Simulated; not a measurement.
What PBE and CCSD(T) cost for C4H10O

C4H10O has 15 atoms, and is taken here with a charge of +1 and with spin multiplicity 2. A run at the CCSD(T)/def2-SVP level (120 basis functions) took 8.6 min, on 1 thread of an Arm Neoverse V1. Every run below took under ten minutes.

Neighbour distances: C–O 1.40 to 1.42 Å, C–C 1.51 to 1.52 Å, C–H 1.09 to 1.10 Å. Single points, computed with an electronic-structure code. Settings: unrestricted. Each run used 1 thread of an Arm Neoverse V1.

Method   Basis                         Energy (hartree)  Correlation energy (hartree)  Wall time  Notes
PBE      def2-SVP (120 functions)      −232.83462        –                             26 s
SVWN5    def2-SVP (120 functions)      −231.09547        –                             14 s
r²SCAN   def2-SVP (120 functions)      −232.99751        –                             41 s
HF       def2-SVP (120 functions)      −231.65592        –                             12 s
B3LYP    def2-SVP (120 functions)      −233.14032        –                             30 s
BHLYP    def2-SVP (120 functions)      −232.99052        –                             29 s
PBE0     def2-SVP (120 functions)      −232.86133        –                             30 s
MP2      def2-SVP (120 functions)      −232.37364        −0.71772                      13 s       5 frozen orbitals
RPA@PBE  ANO-RCC-VDZP (120 functions)  −233.23024        −1.28132                      43 s       5 frozen orbitals
CCSD(T)  def2-SVP (120 functions)      −232.47326        −0.81734                      8.6 min    5 frozen orbitals

No ratio to PBE/def2-SVP is drawn for the higher levels, because of different settings or searches for a lower state. MP2/def2-SVP gives 88 % of the correlation energy of CCSD(T)/def2-SVP.

The CCSD(T)/def2-SVP run was launched with:
    dft run input.yaml --threads 1 --pin off --max-ram 3480MiB --events-out events.jsonl --progress --plain --runs-dir runs

Times are wall-clock times, each measured once on a host shared with other jobs, which makes it rough. The program was a development build of December 2026, and later builds may differ in speed. Unless noted, its times include a search for a lower state from other starts. Results belong to these settings; their convergence is not shown here.
